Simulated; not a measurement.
# Timings for CH6BGeNO: PBE, CCSD(T) and more

CH6BGeNO (SMILES [CH3][Ge]1([NH2])[BH][O]1) has 11 atoms, and is taken here as neutral and with spin multiplicity 1. A run at the CCSD(T)/def2-TZVPP level (256 basis functions) took 4.6 min, on 4 threads of an Arm Neoverse V1. Every run below took under five minutes.

Neighbour distances include: Ge–O 2.10 Å, Ge–N 1.81 Å, Ge–C 1.95 Å, B–Ge 2.04 Å. Single points, run with an electronic-structure code. Each run used 4 threads of an Arm Neoverse V1.

| Method | Basis | Energy (hartree) | Correlation energy (hartree) | HOMO–LUMO gap (eV) | Dipole (D) | Wall time | Notes |
| --- | --- | --- | --- | --- | --- | --- | --- |
| PBE-D4 | def2-TZVPP (256 functions) | −2273.12515 | – | 3.95 | 1.67 | 2.9 s | also forces |
| r²SCAN-D4 | def2-TZVPP (256 functions) | −2273.55953 | – | 4.39 | 1.64 | 5.5 s | also forces |
| B3LYP-D4 | def2-TZVPP (256 functions) | −2273.74234 | – | 5.52 | 1.74 | 5.5 s | also forces |
| PBE0-D4 | def2-TZVPP (256 functions) | −2273.18684 | – | 5.92 | – | 3.6 s |  |
| ωB97X-V | def2-TZVPP (256 functions) | −2273.41953 | – | 10.15 | – | 9.5 s |  |
| B2PLYP | def2-TZVPP (256 functions) | −2273.15251 | – | – | – | 7.5 s | 13 frozen orbitals |
| MP2 | def2-QZVPP (497 functions) | −2272.18837 | −1.29774 | – | – | 32 s | 13 frozen orbitals |
| CCSD(T) | def2-TZVPP (256 functions) | −2271.88640 | −1.04695 | – | – | 4.6 min | 13 frozen orbitals |

With matching settings and hardware, r²SCAN-D4/def2-TZVPP took about 1.9 times as long as PBE-D4/def2-TZVPP, and B3LYP-D4/def2-TZVPP about 1.9 times. No ratio to PBE-D4/def2-TZVPP is drawn for the other higher levels, since the runs differ in settings.

The CCSD(T)/def2-TZVPP run was launched with `dft run in.yaml --threads 4 --pin off --events-out ev --progress --plain --max-ram 10444MiB`.

Each time is the wall time of a single run on a shared host, where other jobs can slow it. The program was a development build of December 2026, and later builds may differ in speed. Unless noted, its times include a search for a lower state from other starts. Results belong to these settings; their convergence is not shown here.
